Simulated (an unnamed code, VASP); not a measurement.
# What PBE and r²SCANh cost for W16ZnSe36

The system is a supercell of composition W16ZnSe36 with a charge of −4 per cell. A run at the r²SCANh level (53 atoms, 1×1×1 k mesh) needed 12 min in VASP, on one NVIDIA H100 GPU and 4 MPI ranks on an AMD EPYC 7R13 (Zen 3).

Cell: 53 atoms, edges of 9.750, 9.750 and 12.826 Å, angles of 90°, 90° and 120°, 19.92 Å³ per atom. Single points with forces and stress, computed with VASP 6.6.1. Settings: a 1×1×1 k mesh; no spin polarisation.
- PBE (plane waves to 400 eV with PAW (Se, W_sv, Zn)): 4.5 min with 1 MPI rank on an AMD EPYC (Zen 5); largest force 0.061 eV/Å
- r²SCANh (plane waves to 440 eV with PAW (Se, W_sv, Zn); PRECFOCK = Fast): 12 min on one NVIDIA H100 GPU and 4 MPI ranks on an AMD EPYC 7R13 (Zen 3); largest force 0.532 eV/Å

No ratio is drawn from the two times, since the runs differ in hardware and settings. The time of r²SCANh includes a first step with PBE, which took 2.4 min. A busy host probably lengthened the run of r²SCANh.

Cell: 53 atoms, edges of 9.750, 9.750 and 12.826 Å, angles of 90°, 90° and 120°, 19.92 Å³ per atom. Its atoms' positions may differ from those above. Single points with forces, computed with the unnamed code. Settings: no spin polarisation. Hardware for each run: one NVIDIA H100 GPU and 2 threads of an AMD EPYC 7R13 (Zen 3).
- PBE (plane waves to 420 eV with PAW (an earlier set); 2×2×2 shifted mesh): gap 0.12 eV, largest force 0.496 eV/Å
- r²SCAN (plane waves to 500 eV with PAW (an earlier set); 1×1×1 shifted mesh): gap 0.38 eV, largest force 0.420 eV/Å

Each step of the r²SCANh run was launched with `mpirun -np 4 vasp_gam > vasp.out`.

Each time is the wall time of a single run on a shared host, where other jobs can slow it. Other jobs may have used the GPU too. Gaps lie between the cell's highest filled and lowest empty level on the k mesh. The 1×1×1 mesh is coarse, and a denser one would cost more. The results hold for the settings shown, and need not be converged.
